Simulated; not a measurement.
# The cost of calculations on Zn3Ga5N5O3

The system is a periodic cell of composition Zn3Ga5N5O3. A run at the r²SCAN level (96 atoms, 1×1×1 shifted k mesh) needed 4.7 s, on one NVIDIA GB200 GPU and 8 threads of an Arm Neoverse V2.

Cell: 96 atoms, space group P1, edges of 9.627, 11.133 and 10.410 Å, angles of 90°, 11.62 Å³ per atom. Single point with forces, populations and analysis of states, computed with an electronic-structure code. Settings: plane waves to 500 eV with PAW; a 1×1×1 shifted k mesh; no spin polarisation; symmetry off. r²SCAN took 4.7 s on one NVIDIA GB200 GPU and 8 threads of an Arm Neoverse V2. Result: gap 1.42 eV, largest force 0.216 eV/Å.

Starting cell: 96 atoms, space group P1, edges of 9.602, 11.087 and 10.393 Å, angles of 90°, 11.53 Å³ per atom. Relaxation of the atoms and part of the cell, run with an electronic-structure code. Further output: populations. Settings: plane waves to 420 eV with PAW; a 1×1×1 shifted k mesh; no spin polarisation; symmetry off. PBEsol took 8.5 s on one NVIDIA GB200 GPU and 8 threads of an Arm Neoverse V2. Result: relaxed volume 11.62 Å³/atom, gap 1.17 eV.

The r²SCAN run was launched with `dft run in.yaml --threads 8 --pin off --max-ram 118750MiB --runs-dir r --events-out ev --progress --plain --backend cuda --devices 0, --max-vram 170GiB`.

Times are wall-clock times, each measured once on a host shared with other jobs, which makes it rough. Other jobs may have used the GPU too. The times of the program are those of a development build of December 2026. Gaps are read on the k mesh, which can miss the band edges. Results belong to these settings; their convergence is not shown here.
